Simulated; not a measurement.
# How long does r²SCAN take for HfPH4OF3?

HfPH4OF3 has 10 atoms, and is taken here as neutral and with spin multiplicity 1. A geometry optimisation at the r²SCAN/def2-SVP level (126 basis functions) needed 49 s, on 4 threads of an Arm Neoverse V2. Every run below took under a minute.

Neighbour distances at the start: Hf–F 1.91 Å, Hf–O 2.01 Å, P–H 1.43 Å, O–H 0.96 Å. No bond of normal length joins HfHOF3 and PH3, which come within 2.22 Å. Geometry optimisation, run with an electronic-structure code. Settings: def2-SVP (126 functions); core potential. r²SCAN took 49 s on 4 threads of an Arm Neoverse V2. Result: energy −766.27665 hartree, dipole 2.52 D.

Neighbour distances at the start: Hf–F 1.91 to 1.92 Å, Hf–O 2.00 Å, P–H 1.41 to 1.42 Å, O–H 0.94 Å. No bond of normal length joins HfHOF3 and PH3, which come within 2.22 Å. Geometry optimisation, run with an electronic-structure code. Settings: def2-SVP (126 functions); core potential. HF took 31 s on 2 threads of an Arm Neoverse V1. Result: energy −763.62761 hartree, dipole 2.80 D.

The r²SCAN run was launched with `dft run input.yaml --threads 4 --pin off --max-ram 5120MiB --backend cpu --events-out ev --progress --plain --runs-dir out`.

Each time is the wall time of a single run on a host shared with other jobs, which makes it rough. The program was a development build of December 2026, and later builds may differ in speed. Unless noted, its times include a search for a lower state from other starts. The results hold for the settings shown, and need not be converged.
